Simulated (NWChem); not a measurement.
# How long does B3LYP take for C2H3F2S?

C2H3F2S (SMILES FC(F)C[S-]) has 8 atoms, and is taken here with a charge of −1 and with spin multiplicity 1. A run at the B3LYP/6-31G* level (85 basis functions) needed 27 s in NWChem, on 1 thread of an AMD EPYC 9R14 (Zen 4). Every run below took under a minute.

Neighbour distances: C–S 1.80 Å, C–F 1.36 to 1.39 Å, C–C 1.51 Å, C–H 1.10 Å. Single points with forces, run with NWChem 7.3.0. Each run used 1 thread of an AMD EPYC 9R14 (Zen 4).

| Method | Basis | Energy (hartree) | HOMO–LUMO gap (eV) | Wall time | Notes |
| --- | --- | --- | --- | --- | --- |
| HF | 3-21G (55 functions) | −670.44347 | – | 2.9 s |  |
| B3LYP | 6-31G* (85 functions) | −675.90999 | – | 27 s | Cartesian functions |
| M06-2X | STO-3G (32 functions) | −667.47010 | 9.51 | 11 s |  |

No ratio to HF/3-21G is drawn for B3LYP/6-31G* or M06-2X/STO-3G, since the runs differ in settings. The highest filled level lies above zero in at least one run, where the extra charge is then held only by the finite basis.

The B3LYP/6-31G* run was launched with `nwchem test.nw > test.out`.

Times are wall-clock times, each measured once on a host shared with other jobs, which makes it rough. Results belong to these settings; their convergence is not shown here.
